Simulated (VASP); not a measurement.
# What PBEsol and r²SCAN cost for Se

The system is a crystal of composition Se. A relaxation of cell and atoms at the r²SCAN level (4 atoms, 4×4×8 k mesh) needed 15 min in VASP, with 1 MPI rank on an Intel Xeon.

Starting cell: 4 atoms, space group P2_12_12, edges of 4.868, 7.909 and 2.740 Å, angles of 90°, 26.38 Å³ per atom. Relaxations of cell and atoms, computed with VASP 6.6.1. Settings: plane waves to 600 eV with PAW (Se); no spin polarisation.

| Method | k mesh | Relaxed volume (Å³/atom) | Gap (eV) | Wall time | Hardware |
| --- | --- | --- | --- | --- | --- |
| PBEsol | 4×2×6 | 23.51 | none | 3.1 min | 1 MPI rank, Intel Xeon 6975P-C (Granite Rapids) |
| r²SCAN | 4×4×8 | 25.99 | none | 15 min | 1 MPI rank, Intel Xeon |

No ratio is drawn from the two times, since the runs differ in hardware and settings. The time of r²SCAN includes a first step with PBE, which took 44 s.

Each step of the r²SCAN run was launched with `mpirun -np 1 vasp_std > vasp.out`.

Each time is the wall time of a single run on a shared host, where other jobs can slow it. Results belong to these settings; their convergence is not shown here.
